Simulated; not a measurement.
# The cost of calculations on C6H12O

C6H12O (SMILES COC1CC(C)C1) has 19 atoms, and is taken here as neutral and with spin multiplicity 1. A run at the CCSD(T)/def2-SVP level (158 basis functions) finished in 2.9 min, on 2 threads of an Arm Neoverse N1. Every run below took under five minutes.

Neighbour distances: C–O 1.40 Å, C–C 1.52 to 1.55 Å, C–H 1.10 to 1.11 Å. Single points, computed with an electronic-structure code. Hardware for each run: 2 threads of an Arm Neoverse N1.

| Method | Basis | Energy (hartree) | Correlation energy (hartree) | Wall time | Notes |
| --- | --- | --- | --- | --- | --- |
| MP2 | def2-TZVPP (385 functions) | −310.40226 | −1.26925 | 40 s | 7 frozen orbitals |
| CCSD(T) | def2-SVP (158 functions) | −309.93371 | −1.14437 | 2.9 min | 7 frozen orbitals |

No cost ratio is given, since the runs differ in settings.

Another geometry was used too. Neighbour distances: C–O 1.40 Å, C–C 1.52 to 1.54 Å, C–H 1.09 to 1.10 Å. Single point, run with an electronic-structure code. Settings: def2-SVP (158 functions); no search from other starts. r²SCAN-D4 took 7.5 s on 2 threads of an Arm Neoverse N1. Result: energy −310.63021 hartree, HOMO–LUMO gap 7.23 eV.

The CCSD(T)/def2-SVP run was launched with `dft run input.yaml --threads 2 --pin off --max-ram 5220MiB --events-out events.jsonl --progress --plain --runs-dir runs`.

Times are wall-clock times, each measured once on a host shared with other jobs, which makes it rough. The program was a development build of December 2026, and later builds may differ in speed. Unless noted, its times include a search for a lower state from other starts. Results belong to these settings; their convergence is not shown here.
